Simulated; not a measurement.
# How long does r²SCAN take for C5H5BN2?

C5H5BN2 (SMILES Bc1cnn(C#C)c1) has 13 atoms, and is taken here as neutral and with spin multiplicity 1. A run at the r²SCAN-D4/def2-SVP level (137 basis functions) finished in 8.4 s, on 2 threads of an Intel Xeon at 2.5 GHz (Skylake/Cascade Lake).

Neighbour distances include: N–N 1.35 Å, C–N 1.31 to 1.35 Å, C–C 1.20 to 1.43 Å, B–C 1.53 Å. Single points, run with an electronic-structure code. Hardware for each run: 2 threads of an Intel Xeon at 2.5 GHz (Skylake/Cascade Lake).
- r²SCAN-D4 (def2-SVP, 137 functions; no search from other starts): 8.4 s; energy −327.33201 hartree, HOMO–LUMO gap 4.15 eV
- HF (STO-3G, 45 functions): 1.4 s; energy −321.64522 hartree

No cost ratio is given, since the runs differ in settings.

The r²SCAN-D4/def2-SVP run was launched with `dft run input.yaml --threads 2 --pin off --max-ram 5220MiB --events-out events.jsonl --progress --plain --runs-dir runs`.

Times are wall-clock times, each measured once on a host shared with other jobs, which makes it rough. The program was a development build of December 2026, and later builds may differ in speed. Unless noted, its times include a search for a lower state from other starts. The results hold for the settings shown, and need not be converged.
